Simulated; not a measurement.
# How long does B2PLYP take for BrF?

BrF has 2 atoms, and is taken here with a charge of +1 and with spin multiplicity 4, which need not be its ground state. A run at the B2PLYP/def2-QZVPP level (146 basis functions) took 18 s, on 1 thread of an Arm Neoverse V2. Every run below took under a minute.

Neighbour distances: Br–F 2.07 Å. Single points, computed with an electronic-structure code. Settings: def2-QZVPP (146 functions); unrestricted. Each run used 1 thread of an Arm Neoverse V2.

| Method | Energy (hartree) | Wall time | Notes |
| --- | --- | --- | --- |
| BLYP | −2673.58837 | 6.5 s |  |
| PBE | −2673.07820 | 8.5 s |  |
| B97M-V | −2673.03142 | 26 s |  |
| r²SCAN | −2673.48200 | 23 s |  |
| HF | −2671.44291 | 19 s |  |
| B3LYP | −2673.56113 | 9.0 s |  |
| PBE0 | −2673.13406 | 9.5 s |  |
| ωB97M-V | −2673.34976 | 29 s |  |
| B2PLYP | −2673.05772 | 18 s | 15 frozen orbitals |

No ratio to PBE is drawn for the higher levels, because of searches for a lower state.

The B2PLYP run was launched with `dft run in.yaml --threads 1 --pin off --events-out ev --progress --plain --max-ram 2393MiB`.

Each time is the wall time of a single run on a host shared with other jobs, which makes it rough. The program was a development build of December 2026, and later builds may differ in speed. Unless noted, its times include a search for a lower state from other starts. Results belong to these settings; their convergence is not shown here.
